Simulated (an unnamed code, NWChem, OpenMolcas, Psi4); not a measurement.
# How long does CCSD(T) take for C2H3N?

C2H3N (SMILES C#CN) has 6 atoms, and is taken here as neutral and with spin multiplicity 1. A run at the CCSD(T)/def2-TZVPP level (135 basis functions) needed 8.0 s in the unnamed code, on 2 threads of an Arm Neoverse V2.

Neighbour distances: C–N 1.34 Å, C–C 1.20 Å, N–H 1.01 Å, C–H 1.06 Å. Single points, run with OpenMolcas 26.06. Hardware for each run: 1 thread of an Arm Neoverse V2.

| Method | Basis | Energy (hartree) | Correlation energy (hartree) | HOMO–LUMO gap (eV) | Dipole (D) | Notes |
| --- | --- | --- | --- | --- | --- | --- |
| r²SCAN | cc-pVDZ (57 functions) | −132.61014 | – | 6.20 | 2.00 | also forces |
| HF | def2-SVP (57 functions) | −131.75366 | – | 13.96 | 1.84 | also forces |
| B3LYP | 6-31G* (51 functions) | −132.67765 | – | 7.57 | 1.87 | Cartesian functions; also forces |
| PBE0 | def2-SVP (57 functions) | −132.42717 | – | 7.93 | 1.96 | also forces |
| MP2 | cc-pVTZ (132 functions) | −132.41821 | −0.51607 | – | – | 3 frozen orbitals |
| CCSD(T) | 6-31G** (60 functions) | −132.31664 | −0.46186 | – | – | 3 frozen orbitals; Cartesian functions |

No ratio to r²SCAN/cc-pVDZ is drawn for the higher levels, since the runs differ in settings.

The geometry is the same as above. Single points, computed with NWChem 7.3.0.

| Method | Basis | Energy (hartree) | Correlation energy (hartree) | HOMO–LUMO gap (eV) | Dipole (D) | Hardware | Notes |
| --- | --- | --- | --- | --- | --- | --- | --- |
| PBE-D3(0) | STO-3G (18 functions) | −130.80586 | – | – | 1.82 | 1 thread, Intel Xeon Platinum 8275CL (Skylake/Cascade Lake) |  |
| r²SCAN | cc-pVDZ (57 functions) | −132.61015 | – | 6.20 | 2.00 | 1 thread, AMD EPYC 9R45 (Zen 5) | also forces |
| B3LYP | 6-31G* (48 functions) | −132.67488 | – | 7.57 | 1.87 | 1 thread, AMD EPYC 9R45 (Zen 5) | also forces |
| MP2 | 3-21G (33 functions) | −131.40194 | −0.28161 | – | – | 1 thread, AMD EPYC 9R14 (Zen 4) | 3 frozen orbitals |

No ratio to PBE-D3(0)/STO-3G is drawn for r²SCAN/cc-pVDZ, B3LYP/6-31G* or MP2/3-21G, since the runs differ in hardware and settings.

The geometry is the same as above. Single points, run with Psi4 1.11.

| Method | Basis | Energy (hartree) | Correlation energy (hartree) | HOMO–LUMO gap (eV) | Dipole (D) | Hardware | Notes |
| --- | --- | --- | --- | --- | --- | --- | --- |
| r²SCAN | cc-pVDZ (57 functions) | −132.61015 | – | 6.20 | 2.00 | 1 thread, AMD EPYC 7B13 (Zen 3) | also forces |
| PBE0 | def2-SVP (57 functions) | −132.42717 | – | 7.93 | 1.96 | 1 thread, Intel Xeon 6975P-C (Granite Rapids) | also forces |
| MP2 | aug-cc-pV(T+d)Z (207 functions) | −132.42853 | −0.52431 | – | – | 1 thread, Intel Xeon 6975P-C (Granite Rapids) | 3 frozen orbitals; density fitting; density fitting for correlation |
| MP4 | 6-31G* (51 functions) | −132.35814 | −0.45803 | – | – | 1 thread, AMD EPYC 7B13 (Zen 3) | no frozen orbitals; sfX2C; Cartesian functions |

No ratio to r²SCAN/cc-pVDZ is drawn for PBE0/def2-SVP, MP2/aug-cc-pV(T+d)Z or MP4/6-31G*, since the runs differ in hardware or settings.

Neighbour distances: C–N 1.34 Å, C–C 1.20 Å, N–H 1.01 Å, C–H 1.06 Å. Single points, computed with the unnamed code. Settings: def2-TZVPP (135 functions). Each one ran with 2 threads of an Arm Neoverse V2.

| Method | Energy (hartree) | Correlation energy (hartree) | HOMO–LUMO gap (eV) | Wall time | Notes |
| --- | --- | --- | --- | --- | --- |
| PBE-D4 | −132.57574 | – | – | 0.80 s |  |
| r²SCAN-D4 | −132.66025 | – | – | 1.6 s |  |
| PBE0-D4 | −132.58132 | – | 7.34 | 1.1 s |  |
| CCSD(T) | −132.46116 | −0.55382 | – | 8.0 s | 3 frozen orbitals |

With matching settings and hardware, PBE0-D4 took about 0.66 times as long as r²SCAN-D4, and CCSD(T) about 5.0 times. A ratio under one can come from fewer iterations or a quieter host.

The CCSD(T)/def2-TZVPP run was launched with `dft run in.yaml --threads 2 --pin off --events-out ev --progress --plain --max-ram 4352MiB`.

Each time is the wall time of a single run on a host shared with other jobs, which makes it rough. The unnamed code was a development build of December 2026, and later builds may differ in speed. Unless noted, its times include a search for a lower state from other starts. The results hold for the settings shown, and need not be converged.
